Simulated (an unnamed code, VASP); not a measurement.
# The cost of calculations on ZrPbO3

The system is a crystal of composition ZrPbO3. A run at the G₀W₀@PBE level (5 atoms, 4×4×4 k mesh) finished in 13 s in the unnamed code, on one NVIDIA H100 GPU and 2 threads of an AMD EPYC 7R13 (Zen 3).

Cell: 5 atoms, space group Pm-3m, edges of 4.209 Å, angles of 90°, 14.91 Å³ per atom. Single points, computed with the unnamed code. Settings: a 4×4×4 k mesh; no spin polarisation.

| Method | Basis | Gap (eV) | Pressure (GPa) | Wall time | Hardware | Notes |
| --- | --- | --- | --- | --- | --- | --- |
| PBE | PAW, 420 eV | 2.28 | −2.4 | 1.6 s | 1 thread, Arm Neoverse V2 | also forces and stress |
| r²SCAN | PAW, 500 eV | 2.73 | −5.6 | 4.5 s | 1 thread, Arm Neoverse V2 | also forces and stress |
| B3LYP | PAW, 420 eV | 3.90 | −2.4 | 38 s | 2 threads, Intel Xeon at 2.7 GHz | also forces and stress |
| HSE06 | PAW, 420 eV | 3.47 | −6.7 | 25 s | 1 × NVIDIA H100 + 2 threads, AMD EPYC 7R13 (Zen 3) | also forces, stress and bands on a path |
| PBE0 | PAW, 420 eV | 4.14 | −6.8 | 28 s | 1 × NVIDIA H100 + 2 threads, AMD EPYC 7R13 (Zen 3) | also forces, stress and bands on a path |
| G₀W₀@HSE06 | PAW, 420 eV | 3.29 | – | 22 s | 1 × NVIDIA H100 + 2 threads, AMD EPYC 7R13 (Zen 3) | 169 empty bands; screening to 100 eV; contour deformation |
| G₀W₀@PBE | PAW, 420 eV | 2.85 | – | 13 s | 1 × NVIDIA H100 + 2 threads, AMD EPYC 7R13 (Zen 3) | 375 empty bands; screening to 170 eV; contour deformation |
| G₀W₀@PBEsol | PAW, 420 eV | 2.97 | – | 5.5 s | 1 × NVIDIA H100 + 2 threads, AMD EPYC 7R13 (Zen 3) | 375 empty bands; screening to 170 eV; contour deformation |

No ratio to PBE is drawn for the higher levels, since the runs differ in hardware or settings. From PBE to B3LYP the gap goes from 2.28 to 3.90 eV. The 3.29 eV of G₀W₀@HSE06 is a quasiparticle gap; its starting point has 3.47 eV.

The starting cell is the same as above. Relaxations of cell and atoms, computed with VASP 6.6.1. Settings: plane waves to 600 eV with PAW (O, Pb_d, Zr_sv); a 6×6×6 k mesh; no spin polarisation.

| Method | Relaxed volume (Å³/atom) | Gap (eV) |
| --- | --- | --- |
| LDA | 13.89 | 2.34 |
| r²SCAN | 14.41 | 2.84 |

The cell relaxes to 14.41 Å³ per atom with r²SCAN, against 13.89 with LDA.

The r²SCAN (VASP) run was launched with `mpirun -np 2 vasp_std > vasp.out`.

Each time is the wall time of a single run on a host shared with other jobs, which makes it rough. Other jobs may have used the GPU too. The times of the unnamed code are those of a development build of December 2026. Gaps are read on the k mesh, which can miss the band edges. Results belong to these settings; their convergence is not shown here.
